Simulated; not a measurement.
# The cost of calculations on BSiH3S

BSiH3S has 6 atoms, and is taken here as neutral and with spin multiplicity 1. A geometry optimisation at the PBE0-D4/def2-TZVP level (123 basis functions) needed 39 s, on 2 threads of an Arm Neoverse V2. Every run below took under a minute.

Neighbour distances at the start include: Si–S 2.49 Å, B–S 1.90 Å, B–Si 1.94 Å, S–H 1.37 Å. Geometry optimisation, run with an electronic-structure code. Settings: def2-TZVP (123 functions). PBE0-D4 took 39 s on 2 threads of an Arm Neoverse V2. Result: energy −714.02918 hartree, dipole 0.97 D.

Neighbour distances at the start include: Si–S 1.99 Å, B–S 1.87 Å, B–Si 2.00 Å, S–H 1.38 Å. Geometry optimisation, run with an electronic-structure code. Settings: 6-31G* (59 functions). PBE-D4 took 21 s on 1 thread of an Arm Neoverse V1. Result: energy −713.87456 hartree, dipole 1.48 D.

The PBE0-D4/def2-TZVP run was launched with `dft run in.yaml --threads 2 --pin off --events-out ev --progress --plain --max-ram 4352MiB`.

Times are wall-clock times, each measured once on a shared host, where other jobs can slow it. The program was a development build of December 2026, and later builds may differ in speed. Unless noted, its times include a search for a lower state from other starts. Results belong to these settings; their convergence is not shown here.
